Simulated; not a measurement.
# CaGeNBr: results and run times by method

CaGeNBr (SMILES [N]#[Ge][Ca][Br]) has 4 atoms, and is taken here as neutral and with spin multiplicity 1. A run at the PBE0/def2-TZVPD level (184 basis functions) took 6.0 s, on 2 threads of an Intel Xeon Platinum 8488C (Sapphire Rapids).

Neighbour distances: Ca–Br 2.55 Å, Ca–Ge 2.73 Å, Ge–N 1.62 Å. Single points, run with an electronic-structure code. Each one ran with 2 threads of an Intel Xeon Platinum 8488C (Sapphire Rapids).

| Method | Basis | Energy (hartree) | Wall time | Notes |
| --- | --- | --- | --- | --- |
| r²SCAN-D4 | def2-SVP (102 functions) | −5382.73964 | 1.4 s | no search from other starts |
| HF | STO-3G (54 functions) | −5320.08504 | 0.59 s |  |

No cost ratio is given, since the runs differ in settings.

Another geometry was used too. Neighbour distances: Ca–Br 2.58 Å, Ca–Ge 2.88 Å, Ge–N 1.68 Å. Single point with forces, computed with an electronic-structure code. Settings: def2-TZVPD (184 functions). PBE0 took 6.0 s on 2 threads of an Intel Xeon Platinum 8488C (Sapphire Rapids). Result: energy −5382.73970 hartree, HOMO–LUMO gap 3.71 eV, dipole 5.71 D.

The PBE0/def2-TZVPD run was launched with `dft run input.yaml --threads 2 --pin off --max-ram 4350MiB --events-out events.jsonl --progress --plain --runs-dir runs`.

Times are wall-clock times, each measured once on a shared host, where other jobs can slow it. The program was a development build of December 2026, and later builds may differ in speed. Unless noted, its times include a search for a lower state from other starts. The results hold for the settings shown, and need not be converged.
